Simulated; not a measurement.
How long does PBE0 take for B3N3H6F6?

B3N3H6F6 has 18 atoms, and is taken here with a charge of +1 and with spin multiplicity 2. A run at the PBE0-D4/def2-TZVP level (408 basis functions) needed 43 s, on 4 threads of an Arm Neoverse V1.

Neighbour distances: B–F 1.37 to 1.38 Å, B–N 1.59 Å, N–H 1.02 to 1.03 Å. Single points, computed with an electronic-structure code. Settings: def2-TZVP (408 functions); unrestricted; no search from other starts. Each run used 4 threads of an Arm Neoverse V1.

Method   Energy (hartree)  Wall time  Notes
PBE-D4   −841.14675        16 s       started from an earlier run
PBE0-D4  −841.14025        43 s

No cost ratio is given, since the runs differ in settings.

The starting geometry is the same as above. Geometry optimisation, run with an electronic-structure code. Settings: def2-SVP (198 functions); unrestricted; no search from other starts. r²SCAN-D4 took 51 s on 4 threads of an Arm Neoverse V1. Result: energy −840.64198 hartree.

The PBE0-D4/def2-TZVP run was launched with:
    dft run in.yaml --threads 4 --pin off --events-out ev --progress --plain --max-ram 6963MiB

Each time is the wall time of a single run on a host shared with other jobs, which makes it rough. The times of the program are those of a development build of December 2026. The results hold for the settings shown, and need not be converged.
